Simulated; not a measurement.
# C4H7GeNS: results and run times by method

C4H7GeNS (SMILES Nc1cs[c]([GeH3])c1) has 14 atoms, and is taken here as neutral and with spin multiplicity 1. A run at the CCSD(T)/def2-SVP level (155 basis functions) needed 2.4 min, on 2 threads of an Intel Xeon at 2.5 GHz (Skylake/Cascade Lake).

Neighbour distances include: Ge–C 1.94 Å, C–S 1.73 to 1.74 Å, C–N 1.39 Å, C–C 1.38 to 1.44 Å. Single points, run with an electronic-structure code. Hardware for each run: 2 threads of an Intel Xeon at 2.5 GHz (Skylake/Cascade Lake).

| Method | Basis | Energy (hartree) | Correlation energy (hartree) | Wall time | Notes |
| --- | --- | --- | --- | --- | --- |
| MP2 | def2-TZVPP (343 functions) | −2684.24293 | −1.28576 | 64 s | 19 frozen orbitals |
| CCSD(T) | def2-SVP (155 functions) | −2683.46634 | −1.14861 | 2.4 min | 19 frozen orbitals |

No ratio is drawn from the two times, since the runs differ in settings.

Another geometry was used too. Neighbour distances include: Ge–C 1.93 Å, C–S 1.72 to 1.73 Å, C–N 1.39 Å, C–C 1.36 to 1.42 Å. Single point, run with an electronic-structure code. Settings: def2-SVP (155 functions); no search from other starts. r²SCAN-D4 took 8.4 s on 2 threads of an Intel Xeon at 2.5 GHz (Skylake/Cascade Lake). Result: energy −2685.87321 hartree, HOMO–LUMO gap 3.84 eV.

The CCSD(T)/def2-SVP run was launched with `dft run input.yaml --threads 2 --pin off --max-ram 5220MiB --events-out events.jsonl --progress --plain --runs-dir runs`.

Each time is the wall time of a single run on a shared host, where other jobs can slow it. The program was a development build of December 2026, and later builds may differ in speed. Unless noted, its times include a search for a lower state from other starts. The results hold for the settings shown, and need not be converged.
